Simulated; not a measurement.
CoSn2 at 3 levels of theory: results, times and hardware

The system is a crystal of composition CoSn2. A relaxation of cell and atoms at the r²SCAN level (6 atoms, 8×8×8 k mesh) took 6.0 min, on 1 thread of an Arm Neoverse V1. Every run below took under ten minutes.

Starting cell: 6 atoms, space group I4/mcm, edges of 5.263 Å, angles of 105.6°, 105.6° and 117.5°, 18.42 Å³ per atom. Relaxations of cell and atoms, computed with an electronic-structure code. Settings: an 8×8×8 k mesh; no spin polarisation. Each run used 1 thread of an Arm Neoverse V1.

Method  Basis        Relaxed volume (Å³/atom)  Gap (eV)  Wall time
LDA     PAW, 420 eV  17.25                     none      2.6 min
PBE     PAW, 420 eV  18.60                     none      2.7 min
r²SCAN  PAW, 500 eV  18.02                     none      6.0 min

No ratio to PBE is drawn for r²SCAN, since the runs differ in settings.

The r²SCAN run was launched with:
    dft run input.yaml --threads 1 --pin off --max-ram 2560MiB --backend cpu --events-out ev --progress --plain --runs-dir out

Each time is the wall time of a single run on a host shared with other jobs, which makes it rough. The times of the program are those of a development build of December 2026. Results belong to these settings; their convergence is not shown here.
